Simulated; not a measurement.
# The cost of calculations on AlH5O4

AlH5O4 (SMILES [OH][Al-]([OH])([OH])[OH2+]) has 10 atoms, and is taken here as neutral and with spin multiplicity 3, which need not be its ground state. A run at the CCSD(T)/def2-SVP level (99 basis functions) needed 43 s, on 2 threads of an Arm Neoverse V2.

Neighbour distances: Al–O 1.77 to 2.01 Å, O–H 0.96 to 0.98 Å. Single points, run with an electronic-structure code. Settings: unrestricted. Each run used 2 threads of an Arm Neoverse V2.
- MP2 (def2-TZVPP, 236 functions; 9 frozen orbitals): 17 s; energy −545.48871 hartree, correlation energy −1.03746 hartree
- CCSD(T) (def2-SVP, 99 functions; 9 frozen orbitals): 43 s; energy −544.84020 hartree, correlation energy −0.86433 hartree

No ratio is drawn from the two times, since the runs differ in settings.

Another geometry was used too. Neighbour distances: Al–O 1.71 to 1.97 Å, O–H 0.95 to 0.97 Å. Single points, run with an electronic-structure code. Settings: restricted open-shell. Hardware for each run: 4 threads of an Arm Neoverse V1.
- LDA (def2-mTZVPP, 143 functions): 14 s; energy −543.22937 hartree
- HSE06-D4 (def2-SVP, 99 functions; also forces): 8.5 s; energy −545.51687 hartree, dipole 1.44 D

No cost ratio is given, since the runs differ in settings.

The CCSD(T)/def2-SVP run was launched with `dft run input.yaml --threads 2 --pin off --max-ram 5220MiB --events-out events.jsonl --progress --plain --runs-dir runs`.

Times are wall-clock times, each measured once on a shared host, where other jobs can slow it. The program was a development build of December 2026, and later builds may differ in speed. Unless noted, its times include a search for a lower state from other starts. Results belong to these settings; their convergence is not shown here.
